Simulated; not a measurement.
# C4H2ClFN2 at 3 levels of theory: results, times and hardware

C4H2ClFN2 (SMILES Fc1cc(Cl)ncn1) has 10 atoms, and is taken here as neutral and with spin multiplicity 1. A run at the CCSD(T)/def2-SVP level (126 basis functions) needed 41 s, on 2 threads of an Arm Neoverse V1.

Neighbour distances include: C–Cl 1.72 Å, C–F 1.32 Å, C–N 1.31 to 1.33 Å, C–C 1.39 Å. Single points, computed with an electronic-structure code. Each run used 2 threads of an Arm Neoverse V1.
- MP2 (def2-TZVPP, 287 functions; 12 frozen orbitals): 15 s; energy −822.05385 hartree, correlation energy −1.43160 hartree
- CCSD(T) (def2-SVP, 126 functions; 12 frozen orbitals): 41 s; energy −821.24856 hartree, correlation energy −1.20946 hartree

No ratio is drawn from the two times, since the runs differ in settings.

Another geometry was used too. Neighbour distances include: C–Cl 1.71 Å, C–F 1.33 Å, C–N 1.32 Å, C–C 1.39 Å. Single point, run with an electronic-structure code. Settings: def2-SVP (126 functions); no search from other starts. r²SCAN-D4 took 3.6 s on 2 threads of an Arm Neoverse V1. Result: energy −822.54250 hartree, HOMO–LUMO gap 4.66 eV.

The CCSD(T)/def2-SVP run was launched with `dft run input.yaml --threads 2 --pin off --max-ram 5220MiB --events-out events.jsonl --progress --plain --runs-dir runs`.

Times are wall-clock times, each measured once on a shared host, where other jobs can slow it. The times of the program are those of a development build of December 2026. Unless noted, its times include a search for a lower state from other starts. Results belong to these settings; their convergence is not shown here.
